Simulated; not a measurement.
The cost of calculations on Si47C47O

The system is a supercell of composition Si47C47O with a charge of +1 per cell. A run at the HSE06 level (95 atoms, 1×1×1 shifted k mesh) finished in 6.0 min, on 8 threads of an Intel Xeon Platinum 8259CL (Cascade Lake), building on an earlier run. Every run below took under ten minutes.

Cell: 95 atoms, edges of 10.718, 10.718 and 10.129 Å, angles of 90°, 90° and 120°, 10.61 Å³ per atom. Single points with forces, run with an electronic-structure code. Settings: a 1×1×1 shifted k mesh; spin-polarised; total moment held. Hardware for each run: 8 threads of an Intel Xeon Platinum 8259CL (Cascade Lake).

Method  Basis                         Gap (eV)  Largest force (eV/Å)  Net moment (μB)  Wall time  Notes
PBE     PAW (an earlier set), 420 eV  0.70      0.011                 1.00             10 s       started from an earlier run
r²SCAN  PAW (an earlier set), 500 eV  1.33      0.154                 1.00             43 s
HSE06   PAW (an earlier set), 420 eV  1.98      0.249                 1.00             6.0 min    started from an earlier run; also populations, field gradients and analysis of states

No ratio to PBE is drawn for r²SCAN or HSE06, since the runs differ in settings. From PBE to HSE06 the gap goes from 0.70 to 1.98 eV.

The HSE06 run was launched with:
    dft run input.yaml --threads 8 --pin off --max-ram 19783MiB --backend cpu --events-out ev --progress --plain --runs-dir out

Times are wall-clock times, each measured once on a host shared with other jobs, which makes it rough. The program was a development build of December 2026, and later builds may differ in speed. With spin, its times can include a search for a lower state. Gaps lie between the cell's highest filled and lowest empty level on the k mesh. Results belong to these settings; their convergence is not shown here.
